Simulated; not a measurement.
# What PBE and RPA@PBE cost for LiAg12

LiAg12 has 13 atoms, and is taken here as neutral and with spin multiplicity 2. A run at the RPA@PBE/def2-TZVP level (494 basis functions) finished in 14 s, on one NVIDIA H100 GPU and 2 threads of an AMD EPYC 7R13 (Zen 3), building on an earlier run. Every run below took under five minutes.

Neighbour distances: Ag–Ag 2.71 to 3.57 Å, Li–Ag 2.64 to 3.24 Å. Single points, run with an electronic-structure code. Settings: unrestricted; no search from other starts. Hardware for each run: one NVIDIA H100 GPU and 2 threads of an AMD EPYC 7R13 (Zen 3).
- PBE-D4 (def2-TZVP, 494 functions; density fitting; core potential; started from an earlier run; also forces): 8.0 s; energy −1772.12461 hartree, dipole 3.54 D
- r²SCAN-D4 (def2-TZVP, 494 functions; density fitting; core potential; started from an earlier run): 8.0 s; energy −1772.55495 hartree
- HF (STO-3G, 329 functions): 79 s; energy −61767.29548 hartree
- PBE0-D4 (def2-TZVP, 494 functions; density fitting; core potential; started from an earlier run): 7.5 s; energy −1771.84052 hartree
- MP2 (def2-TZVP, 494 functions; no frozen orbitals; core potential; started from an earlier run): 21 s; energy −1767.23083 hartree, correlation energy −6.21075 hartree
- RPA@PBE (def2-TZVP, 494 functions; no frozen orbitals; core potential; started from an earlier run): 14 s; energy −1768.63848 hartree, correlation energy −7.92569 hartree

No ratio to PBE-D4/def2-TZVP is drawn for the higher levels, since the runs differ in settings. ⟨S²⟩ of the unrestricted determinant reaches 5.48, against 0.75 for a pure spin state.

The RPA@PBE/def2-TZVP run was launched with `dft run in.yaml --threads 2 --pin off --events-out ev --progress --plain --max-ram 32768MiB --backend cuda --devices 0, --max-vram 18GiB`.

Times are wall-clock times, each measured once on a shared host, where other jobs can slow it. Other jobs may have used the GPU too. The times of the program are those of a development build of December 2026. Results belong to these settings; their convergence is not shown here.
